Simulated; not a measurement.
# The cost of calculations on C6H4BrFO

C6H4BrFO (SMILES Oc1cc(F)cc(Br)c1) has 13 atoms, and is taken here as neutral and with spin multiplicity 1. A run at the CCSD(T)/def2-SVP level (164 basis functions) took 2.2 min, on 2 threads of an Intel Xeon at 2.7 GHz. Every run below took under five minutes.

Neighbour distances include: C–Br 1.90 Å, C–F 1.34 Å, C–O 1.35 Å, C–C 1.39 to 1.40 Å. Single points, computed with an electronic-structure code. Each one ran with 2 threads of an Intel Xeon at 2.7 GHz.

| Method | Basis | Energy (hartree) | Correlation energy (hartree) | Wall time | Notes |
| --- | --- | --- | --- | --- | --- |
| MP2 | def2-TZVPP (352 functions) | −2978.09605 | −1.69303 | 29 s | 17 frozen orbitals |
| CCSD(T) | def2-SVP (164 functions) | −2977.06574 | −1.44863 | 2.2 min | 17 frozen orbitals |

No ratio is drawn from the two times, since the runs differ in settings.

Another geometry was used too. Neighbour distances include: C–Br 1.90 Å, C–F 1.34 Å, C–O 1.35 Å, C–C 1.38 to 1.39 Å. Single point, run with an electronic-structure code. Settings: def2-SVP (164 functions); no search from other starts. r²SCAN-D4 took 3.6 s on 2 threads of an Intel Xeon at 2.7 GHz. Result: energy −2979.43598 hartree.

The CCSD(T)/def2-SVP run was launched with `dft run input.yaml --threads 2 --pin off --max-ram 5220MiB --events-out events.jsonl --progress --plain --runs-dir runs`.

Each time is the wall time of a single run on a shared host, where other jobs can slow it. The program was a development build of December 2026, and later builds may differ in speed. Unless noted, its times include a search for a lower state from other starts. The results hold for the settings shown, and need not be converged.
